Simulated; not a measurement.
AgH at 2 levels of theory: results, times and hardware

AgH has 2 atoms, and is taken here as neutral and with spin multiplicity 3, which need not be its ground state. A geometry optimisation at the PBE0/def2-TZVP level (46 basis functions) needed 25 s, on 1 thread of an Arm Neoverse V2. Every run below took under a minute.

Neighbour distances at the start: Ag–H 1.76 Å. Geometry optimisation, computed with an electronic-structure code. Settings: def2-TZVP (46 functions); unrestricted; core potential. PBE0 took 25 s on 1 thread of an Arm Neoverse V2. Result: energy −147.46758 hartree, dipole 0.02 D.

Another geometry was used too. Neighbour distances: Ag–H 1.62 Å. Single point, computed with an electronic-structure code. Settings: 3-21G (41 functions); unrestricted. r²SCAN0 took 3.6 s on 1 thread of an Arm Neoverse V1. Result: energy −5176.65995 hartree.

The PBE0/def2-TZVP run was launched with:
    dft run in.yaml --threads 1 --pin off --events-out ev --progress --plain --max-ram 2176MiB

Each time is the wall time of a single run on a host shared with other jobs, which makes it rough. The program was a development build of December 2026, and later builds may differ in speed. Unless noted, its times include a search for a lower state from other starts. The results hold for the settings shown, and need not be converged.
